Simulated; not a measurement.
# Timings for CHAlBP: HF and r²SCAN

CHAlBP has 5 atoms, and is taken here with a charge of +1 and with spin multiplicity 2. A run at the r²SCAN-D4/def2-SVP level (69 basis functions) finished in 3.3 s, on 1 thread of an Intel Xeon 6975P-C (Granite Rapids). Every run below took under ten seconds.

Neighbour distances: B–P 1.74 Å, Al–C 1.99 Å, B–C 1.42 Å, C–H 1.09 Å. Single points, run with an electronic-structure code. Settings: unrestricted. Each run used 1 thread of an Intel Xeon 6975P-C (Granite Rapids).
- r²SCAN-D4 (def2-SVP, 69 functions; no search from other starts): 3.3 s; energy −646.60468 hartree
- HF (STO-3G, 29 functions): 1.0 s; energy −638.03582 hartree

No ratio is drawn from the two times, since the runs differ in settings. ⟨S²⟩ of the unrestricted determinant reaches 1.89, against 0.75 for a pure spin state.

The r²SCAN-D4/def2-SVP run was launched with `dft run input.yaml --threads 1 --pin off --max-ram 2610MiB --events-out events.jsonl --progress --plain --runs-dir runs`.

Each time is the wall time of a single run on a host shared with other jobs, which makes it rough. The times of the program are those of a development build of December 2026. Unless noted, its times include a search for a lower state from other starts. Results belong to these settings; their convergence is not shown here.
